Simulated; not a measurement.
# Timings for Ca31AlF64: PBEsol and HSE06

The system is a supercell of composition Ca31AlF64. A run at the HSE06 level (96 atoms, 1×1×1 shifted k mesh) finished in 60 s, on one NVIDIA GB200 GPU and 8 threads of an Arm Neoverse V2. Every run below took under five minutes.

Cell: 96 atoms, edges of 10.843 Å, angles of 90°, 13.28 Å³ per atom. Single point with forces, populations and analysis of states, run with an electronic-structure code. Settings: plane waves to 420 eV with PAW; a 1×1×1 shifted k mesh; spin-polarised; symmetry off. HSE06 took 60 s on one NVIDIA GB200 GPU and 8 threads of an Arm Neoverse V2. Result: gap 2.69 eV, largest force 0.206 eV/Å, net moment 1.00 μB.

Starting cell: 96 atoms, edges of 10.843 Å, angles of 90°, 13.28 Å³ per atom. Its atoms' positions may differ from those above. Relaxation of the atoms, run with an electronic-structure code. Further output: populations. Settings: plane waves to 420 eV with PAW; a 1×1×1 shifted k mesh; spin-polarised; symmetry off. PBEsol took 15 s on one NVIDIA GB200 GPU and 8 threads of an Arm Neoverse V2. Result: gap 1.40 eV, net moment 1.00 μB.

The HSE06 run was launched with `dft run in.yaml --threads 8 --pin off --max-ram 118750MiB --runs-dir r --events-out ev --progress --plain --backend cuda --devices 0, --max-vram 170GiB`.

Times are wall-clock times, each measured once on a host shared with other jobs, which makes it rough. Other jobs may have used the GPU too. The program was a development build of December 2026, and later builds may differ in speed. With spin, its times can include a search for a lower state. Gaps lie between the cell's highest filled and lowest empty level on the k mesh. The results hold for the settings shown, and need not be converged.
